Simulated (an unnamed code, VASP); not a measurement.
# Cs2LiScCl6 at 3 levels of theory: results, times and hardware

The system is a crystal of composition Cs2LiScCl6. A run at the HSE06 level (20 atoms, 2×2×2 k mesh) took 5.9 min in the unnamed code, on 6 threads of an Intel Xeon Platinum 8488C (Sapphire Rapids).

Cell: 20 atoms, space group R-3m, edges of 12.728 Å, angles of 33.4°, 27.82 Å³ per atom. Single points with forces, stress, DOS, Bader charges, populations and fields on a grid, computed with the unnamed code. Settings: no spin polarisation. Each one ran with 6 threads of an Intel Xeon Platinum 8488C (Sapphire Rapids).

| Method | Basis | k mesh | Gap (eV) | Pressure (GPa) | Largest force (eV/Å) | Wall time | Notes |
| --- | --- | --- | --- | --- | --- | --- | --- |
| r²SCAN | PAW (an earlier set), 500 eV | 6×6×6 | 4.27 | 0.0 | 0.002 | 2.8 min | also bands on a path |
| HSE06 | PAW (an earlier set), 420 eV | 2×2×2 | 5.42 | 0.3 | 0.091 | 5.9 min | also bands on a path |
| PBE0 | PAW (an earlier set), 420 eV | 2×2×2 | 6.18 | 0.3 | 0.094 | 2.3 min |  |

No ratio to r²SCAN is drawn for HSE06 or PBE0, since the runs differ in settings.

The cell is the same as above. Single point with forces and stress, computed with VASP 6.6.1. Settings: plane waves to 520 eV with PAW (Cl, Cs_sv, Li_sv, Sc_sv); a 6×6×6 k mesh; no spin polarisation. r²SCAN result: gap 4.31 eV, largest force 0.038 eV/Å.

Starting cell: 20 atoms, space group R-3m, edges of 12.714 Å, angles of 33.3°, 27.66 Å³ per atom. Relaxation of cell and atoms, computed with the unnamed code. Settings: plane waves to 500 eV with PAW (an earlier set); a 4×4×4 k mesh; no spin polarisation. r²SCAN took 2.0 min on 6 threads of an Intel Xeon Platinum 8488C (Sapphire Rapids). Result: relaxed volume 27.82 Å³/atom, gap 4.27 eV.

The HSE06 run was launched with `dft run input.yaml --threads 6 --pin off --max-ram 14336MiB --backend cpu --events-out ev --progress --plain --runs-dir out`.

Times are wall-clock times, each measured once on a shared host, where other jobs can slow it. The times of the unnamed code are those of a development build of December 2026. Gaps are read on the k mesh, which can miss the band edges. The results hold for the settings shown, and need not be converged.
